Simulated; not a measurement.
The cost of calculations on C3H4AlN

C3H4AlN (SMILES C=C=C=[N][AlH2]) has 9 atoms, and is taken here as neutral and with spin multiplicity 1. A run at the CCSD(T)/def2-TZVPP level (222 basis functions) took 1.8 min, on 2 threads of an Arm Neoverse V1. Every run below took under five minutes.

Neighbour distances include: Al–N 1.76 Å, C–N 1.21 Å, C–C 1.28 to 1.31 Å, Al–H 1.58 Å. Single points, run with an electronic-structure code. Each one ran with 2 threads of an Arm Neoverse V1.

Method      Basis                       Energy (hartree)  Correlation energy (hartree)  HOMO–LUMO gap (eV)  Dipole (D)  Wall time  Notes
BLYP-D4     def2-TZVPP (222 functions)  −413.87835        –                             1.90                –           2.8 s
revPBE-D4   def2-TZVPP (222 functions)  −413.83094        –                             1.89                –           2.6 s
B97M-V      def2-TZVPP (222 functions)  −413.85445        –                             2.31                –           13 s
r²SCAN-D4   def2-TZVPP (222 functions)  −413.78134        –                             2.13                0.90        6.0 s      also forces
HSE06-D4    def2-TZVPP (222 functions)  −413.56907        –                             3.05                –           3.9 s
PBE0-D4     def2-TZVPP (222 functions)  −413.58441        –                             3.81                –           3.6 s
r²SCAN0-D4  def2-TZVPP (222 functions)  −413.74701        –                             3.98                –           6.5 s
B2PLYP      def2-TZVPP (222 functions)  −413.64700        –                             –                   –           7.5 s      9 frozen orbitals
MP2         def2-QZVPP (418 functions)  −413.09382        −0.77827                      –                   –           25 s       9 frozen orbitals
RPA@PBE     def2-TZVPP (222 functions)  −413.44334        −1.20091                      –                   –           6.5 s      9 frozen orbitals
CCSD(T)     def2-TZVPP (222 functions)  −413.09747        −0.79615                      –                   –           1.8 min    9 frozen orbitals

At the same numerical settings on the same kind of machine, B2PLYP/def2-TZVPP took about 2.7 times as long as BLYP-D4/def2-TZVPP, RPA@PBE/def2-TZVPP about 2.3 times and CCSD(T)/def2-TZVPP about 38 times. No ratio to BLYP-D4/def2-TZVPP is drawn for r²SCAN-D4/def2-TZVPP or MP2/def2-QZVPP, since the runs differ in settings.

The CCSD(T)/def2-TZVPP run was launched with:
    dft run in.yaml --threads 2 --pin off --events-out ev --progress --plain --max-ram 4352MiB

Times are wall-clock times, each measured once on a shared host, where other jobs can slow it. The program was a development build of December 2026, and later builds may differ in speed. Unless noted, its times include a search for a lower state from other starts. The results hold for the settings shown, and need not be converged.
